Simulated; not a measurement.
CHBFI: results and run times by method

CHBFI (SMILES F[C-]1B[I+]1) has 5 atoms, and is taken here as neutral and with spin multiplicity 1. A run at the r²SCAN-D4/def2-SVP level (73 basis functions) finished in 1.5 s, on 1 thread of an Arm Neoverse V2. Every run below took under ten seconds.

Neighbour distances include: C–I 2.39 Å, B–I 2.28 Å, C–F 1.30 Å, B–C 1.37 Å. Single points, run with an electronic-structure code. Each one ran with 1 thread of an Arm Neoverse V2.

Method     Basis                    Energy (hartree)  Wall time  Notes
r²SCAN-D4  def2-SVP (73 functions)  −460.90230        1.5 s      no search from other starts; core potential
HF         STO-3G (43 functions)    −7010.98529       0.38 s

No cost ratio is given, since the runs differ in settings.

The r²SCAN-D4/def2-SVP run was launched with:
    dft run input.yaml --threads 1 --pin off --max-ram 2610MiB --events-out events.jsonl --progress --plain --runs-dir runs

Times are wall-clock times, each measured once on a host shared with other jobs, which makes it rough. The times of the program are those of a development build of December 2026. Unless noted, its times include a search for a lower state from other starts. The results hold for the settings shown, and need not be converged.
